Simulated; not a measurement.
What PBEsol and HSE06 cost for AlSi107C108

The system is a supercell of composition AlSi107C108. A run at the HSE06 level (216 atoms, 1×1×1 shifted k mesh) needed 4.6 min, on one NVIDIA GB200 GPU and 8 threads of an Arm Neoverse V2. Every run below took under five minutes.

Cell: 216 atoms, edges of 13.071 Å, angles of 90°, 10.34 Å³ per atom. Single point with forces, populations and analysis of states, computed with an electronic-structure code. Settings: plane waves to 420 eV with PAW; a 1×1×1 shifted k mesh; spin-polarised; symmetry off. HSE06 took 4.6 min on one NVIDIA GB200 GPU and 8 threads of an Arm Neoverse V2. Result: largest force 0.458 eV/Å.

At one k point in this cell, the results of HSE06 may be off.

Starting cell: 216 atoms, edges of 13.071 Å, angles of 90°, 10.34 Å³ per atom. Its atoms' positions may differ from those above. Relaxation of the atoms, run with an electronic-structure code. Further output: populations. Settings: plane waves to 420 eV with PAW; a 1×1×1 shifted k mesh; spin-polarised; symmetry off. PBEsol took 15 s on one NVIDIA GB200 GPU and 8 threads of an Arm Neoverse V2. Result: no gap, net moment 0.64 μB.

The HSE06 run was launched with:
    dft run in.yaml --threads 8 --pin off --max-ram 118750MiB --runs-dir r --events-out ev --progress --plain --backend cuda --devices 0, --max-vram 170GiB

Each time is the wall time of a single run on a host shared with other jobs, which makes it rough. Other jobs may have used the GPU too. The times of the program are those of a development build of December 2026. With spin, its times can include a search for a lower state. The 1×1×1 mesh is coarse, and a denser one would cost more. The results hold for the settings shown, and need not be converged.
